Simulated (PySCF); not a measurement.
# What KT2 and PBE0 cost for C6H8F2GaN

C6H8F2GaN (SMILES FC(F)c1cccc[n+]1[GaH3-]) has 18 atoms, and is taken here as neutral and with spin multiplicity 1. An NMR calculation at the PBE0/pcSseg-1 level (234 basis functions) finished in 59 s in PySCF, on 1 thread of an Arm Neoverse V2.

Neighbour distances include: Ga–N 2.20 Å, C–F 1.34 to 1.35 Å, C–N 1.34 Å, C–C 1.39 to 1.51 Å. NMR calculations, computed with PySCF 2.14.0 (with in-house routines). Settings: pcSseg-1 (234 functions); density fitting. Each one ran with 1 thread of an Arm Neoverse V2.
- KT2: 56 s; mean C shielding 52.3 ppm, mean H shielding 24.55 ppm, HOMO–LUMO gap 2.93 eV
- PBE0 (also field gradients, a triplet excitation and fields on a grid): 59 s; mean C shielding 44.3 ppm, mean H shielding 24.54 ppm, HOMO–LUMO gap 4.88 eV

No ratio is drawn from the two times, since the runs differ in settings.

Times are wall-clock times, each measured once on a host shared with other jobs, which makes it rough. The results hold for the settings shown, and need not be converged.
